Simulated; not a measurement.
# C3H3BClNS at 3 levels of theory: results, times and hardware

C3H3BClNS (SMILES Bc1nc(Cl)cs1) has 10 atoms, and is taken here as neutral and with spin multiplicity 1. A run at the CCSD(T)/def2-SVP level (121 basis functions) finished in 17 s, on 2 threads of an Intel Xeon at 2.7 GHz. Every run below took under a minute.

Neighbour distances include: C–Cl 1.72 Å, C–S 1.69 to 1.75 Å, C–N 1.32 to 1.34 Å, C–C 1.39 Å. Single points, computed with an electronic-structure code. Hardware for each run: 2 threads of an Intel Xeon at 2.7 GHz.
- MP2 (def2-TZVPP, 281 functions; 15 frozen orbitals): 15 s; energy −1052.70219 hartree, correlation energy −1.13044 hartree
- CCSD(T) (def2-SVP, 121 functions; 15 frozen orbitals): 17 s; energy −1052.02940 hartree, correlation energy −0.97843 hartree

No cost ratio is given, since the runs differ in settings.

Another geometry was used too. Neighbour distances include: C–Cl 1.71 Å, C–S 1.70 to 1.78 Å, C–N 1.30 to 1.33 Å, C–C 1.38 Å. Single point, computed with an electronic-structure code. Settings: def2-SVP (121 functions); no search from other starts. r²SCAN-D4 took 2.2 s on 2 threads of an Intel Xeon at 2.7 GHz. Result: energy −1053.50725 hartree, HOMO–LUMO gap 3.27 eV.

The CCSD(T)/def2-SVP run was launched with `dft run input.yaml --threads 2 --pin off --max-ram 5220MiB --events-out events.jsonl --progress --plain --runs-dir runs`.

Times are wall-clock times, each measured once on a shared host, where other jobs can slow it. The program was a development build of December 2026, and later builds may differ in speed. Unless noted, its times include a search for a lower state from other starts. The results hold for the settings shown, and need not be converged.
